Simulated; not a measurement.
# C2H3MgSi: results and run times by method

C2H3MgSi has 7 atoms, and is taken here with a charge of −1 and with spin multiplicity 1. A run at the CCSD(T)/def2-TZVPPD level (208 basis functions) needed 99 s, on 2 threads of an Intel Xeon Platinum 8259CL (Cascade Lake).

Neighbour distances: Si–C 1.70 to 1.93 Å, Mg–C 2.06 Å, C–H 1.09 to 1.10 Å. Single points, computed with an electronic-structure code. Settings: def2-TZVPPD (208 functions). Each one ran with 2 threads of an Intel Xeon Platinum 8259CL (Cascade Lake).

| Method | Energy (hartree) | Correlation energy (hartree) | HOMO–LUMO gap (eV) | Wall time | Notes |
| --- | --- | --- | --- | --- | --- |
| PBE-D4 | −567.16210 | – | – | 3.5 s |  |
| r²SCAN-D4 | −567.42229 | – | – | 6.5 s |  |
| B3LYP-D4 | −567.57974 | – | – | 4.2 s |  |
| PBE0-D4 | −567.19769 | – | 2.25 | 3.9 s |  |
| ωB97M-V | −567.44107 | – | – | 13 s |  |
| CCSD(T) | −566.64628 | −0.74564 | – | 99 s | 8 frozen orbitals |

With matching settings and hardware, r²SCAN-D4 took about 1.9 times as long as PBE-D4, ωB97M-V about 3.6 times and CCSD(T) about 28 times.

The CCSD(T) run was launched with `dft run in.yaml --threads 2 --pin off --events-out ev --progress --plain --max-ram 4352MiB`.

Each time is the wall time of a single run on a shared host, where other jobs can slow it. The program was a development build of December 2026, and later builds may differ in speed. Unless noted, its times include a search for a lower state from other starts. Results belong to these settings; their convergence is not shown here.
